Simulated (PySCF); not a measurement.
# C4H3ClO2 at 3 levels of theory: results, times and hardware

C4H3ClO2 (SMILES O=c1c(Cl)c1CO) has 10 atoms, and is taken here as neutral and with spin multiplicity 1. An NMR calculation at the PBE0/pcSseg-1 level (141 basis functions) took 9.6 s in PySCF, on 1 thread of an Arm Neoverse V2. Every run below took under a minute.

Neighbour distances include: C–Cl 1.68 Å, C–O 1.19 to 1.40 Å, C–C 1.36 to 1.47 Å, O–H 0.96 Å. NMR calculations, computed with PySCF 2.14.0 (with in-house routines). Settings: density fitting. Each one ran with 1 thread of an Arm Neoverse V2.

| Method | Basis | Mean C shielding (ppm) | Mean H shielding (ppm) | HOMO–LUMO gap (eV) | Wall time | Notes |
| --- | --- | --- | --- | --- | --- | --- |
| revPBE | 6-31G (73 functions) | 73.4 | 29.46 | 3.83 | 6.7 s | also field gradients and a triplet excitation |
| PBE0 | pcSseg-1 (141 functions) | 51.8 | 27.96 | 6.23 | 9.6 s | also field gradients |
| X3LYP | def2-TZVP (241 functions) | 49.0 | 27.89 | 6.27 | 21 s | continuum solvent, methanol |

No ratio to revPBE/6-31G is drawn for PBE0/pcSseg-1 or X3LYP/def2-TZVP, since the runs differ in settings.

Each time is the wall time of a single run on a host shared with other jobs, which makes it rough. Results belong to these settings; their convergence is not shown here.
